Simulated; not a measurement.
# How long does MP2 take for CH3AlFO2?

CH3AlFO2 (SMILES [CH2][O][Al]([OH])[F]) has 8 atoms, and is taken here as neutral and with spin multiplicity 2. A run at the MP2/def2-TZVPP level (208 basis functions) needed 3.9 s, on 2 threads of an Intel Xeon 6975P-C (Granite Rapids). Every run below took under ten seconds.

Neighbour distances include: Al–F 1.66 Å, Al–O 1.69 Å, C–O 1.35 Å, O–H 0.96 Å. Single points, run with an electronic-structure code. Settings: unrestricted. Each one ran with 2 threads of an Intel Xeon 6975P-C (Granite Rapids).
- PBE0 (def2-TZVPD, 227 functions; also forces): 6.0 s; energy −532.47208 hartree, dipole 1.51 D
- MP2 (def2-TZVPP, 208 functions; 9 frozen orbitals): 3.9 s; energy −531.92083 hartree, correlation energy −0.94060 hartree
- CCSD(T) (def2-SVP, 89 functions; 9 frozen orbitals): 9.0 s; energy −531.29387 hartree, correlation energy −0.76724 hartree

No ratio to PBE0/def2-TZVPD is drawn for MP2/def2-TZVPP or CCSD(T)/def2-SVP, since the runs differ in settings.

Another geometry was used too. Neighbour distances include: Al–F 1.65 Å, Al–O 1.65 to 1.70 Å, C–O 1.31 Å, O–H 0.95 Å. Single point, computed with an electronic-structure code. Settings: def2-SVP (89 functions); unrestricted; no search from other starts. r²SCAN-D4 took 1.4 s on 2 threads of an Intel Xeon 6975P-C (Granite Rapids). Result: energy −532.27243 hartree.

The MP2/def2-TZVPP run was launched with `dft run input.yaml --threads 2 --pin off --max-ram 4350MiB --events-out events.jsonl --progress --plain --runs-dir runs`.

Times are wall-clock times, each measured once on a shared host, where other jobs can slow it. The times of the program are those of a development build of December 2026. Unless noted, its times include a search for a lower state from other starts. Results belong to these settings; their convergence is not shown here.
